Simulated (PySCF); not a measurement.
C6H14Ge at 2 levels of theory: results, times and hardware

C6H14Ge (SMILES CC1C[CH2][GeH2][CH2]C1) has 21 atoms, and is taken here as neutral and with spin multiplicity 1. An NMR calculation at the PBE0/pcSseg-1 level (213 basis functions) needed 29 s in PySCF, on 1 thread of an Intel Xeon 6975P-C (Granite Rapids).

Neighbour distances: Ge–C 1.96 Å, C–C 1.52 to 1.54 Å, Ge–H 1.54 to 1.55 Å, C–H 1.10 to 1.11 Å. NMR calculations, computed with PySCF 2.14.0 (with in-house routines). Settings: pcSseg-1 (213 functions); density fitting. Hardware for each run: 1 thread of an Intel Xeon 6975P-C (Granite Rapids).

Method  Mean C shielding (ppm)  Mean H shielding (ppm)  HOMO–LUMO gap (eV)  Wall time  Notes
PBE     151.4                   29.62                   6.73                39 s
PBE0    158.7                   29.76                   8.77                29 s       continuum solvent, methanol

No cost ratio is given, since the runs differ in settings.

Each time is the wall time of a single run on a shared host, where other jobs can slow it. Results belong to these settings; their convergence is not shown here.
